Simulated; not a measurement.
# How long does r²SCAN take for ReP?

The system is a crystal of composition ReP. A run at the r²SCAN level (2 atoms, 12×12×12 k mesh) finished in 2.6 s, on 2 threads of an Arm Neoverse V2. Every run below took under ten seconds.

Cell: 2 atoms, space group Fm-3m, edges of 3.476 Å, angles of 60°, 14.85 Å³ per atom. Single points with forces, stress and populations, computed with an electronic-structure code. Settings: a 12×12×12 k mesh; no spin polarisation. Hardware for each run: 2 threads of an Arm Neoverse V2.

| Method | Basis | Gap (eV) | Pressure (GPa) | Wall time | Notes |
| --- | --- | --- | --- | --- | --- |
| LDA | PAW, 420 eV | none | −9.9 | 0.96 s |  |
| PBEsol | PAW, 420 eV | none | −6.5 | 0.99 s |  |
| r²SCAN | PAW, 500 eV | none | −3.3 | 2.6 s | also fields on a grid |

No ratio to LDA is drawn for r²SCAN, since the runs differ in settings.

The r²SCAN run was launched with `dft run input.yaml --threads 2 --pin off --max-ram 2662MiB --backend cpu --events-out ev --progress --plain --runs-dir out`.

Times are wall-clock times, each measured once on a host shared with other jobs, which makes it rough. The times of the program are those of a development build of December 2026. Results belong to these settings; their convergence is not shown here.
